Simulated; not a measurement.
# C4H7Br at 2 levels of theory: results, times and hardware

C4H7Br (SMILES CC(C)=CBr) has 12 atoms, and is taken here as neutral and with spin multiplicity 3, which need not be its ground state. A run at the r²SCAN-D4/def2-SVP level (123 basis functions) needed 7.8 s, on 2 threads of an Intel Xeon at 2.5 GHz (Skylake/Cascade Lake). Every run below took under a minute.

Neighbour distances: C–Br 1.89 Å, C–C 1.33 to 1.50 Å, C–H 1.08 to 1.09 Å. Single point with forces, run with an electronic-structure code. Settings: ANO-RCC-VTZP (261 functions); unrestricted. SVWN5 took 37 s on 4 threads of an Intel Xeon at 2.5 GHz. Result: energy −2757.67804 hartree, dipole 0.61 D.

Another geometry was used too. Neighbour distances: C–Br 1.90 Å, C–C 1.32 to 1.50 Å, C–H 1.08 to 1.09 Å. Single point, computed with an electronic-structure code. Settings: def2-SVP (123 functions); unrestricted; no search from other starts. r²SCAN-D4 took 7.8 s on 2 threads of an Intel Xeon at 2.5 GHz (Skylake/Cascade Lake). Result: energy −2730.09712 hartree.

The r²SCAN-D4/def2-SVP run was launched with `dft run input.yaml --threads 2 --pin off --max-ram 4350MiB --events-out events.jsonl --progress --plain --runs-dir runs`.

Each time is the wall time of a single run on a shared host, where other jobs can slow it. The program was a development build of December 2026, and later builds may differ in speed. Unless noted, its times include a search for a lower state from other starts. The results hold for the settings shown, and need not be converged.
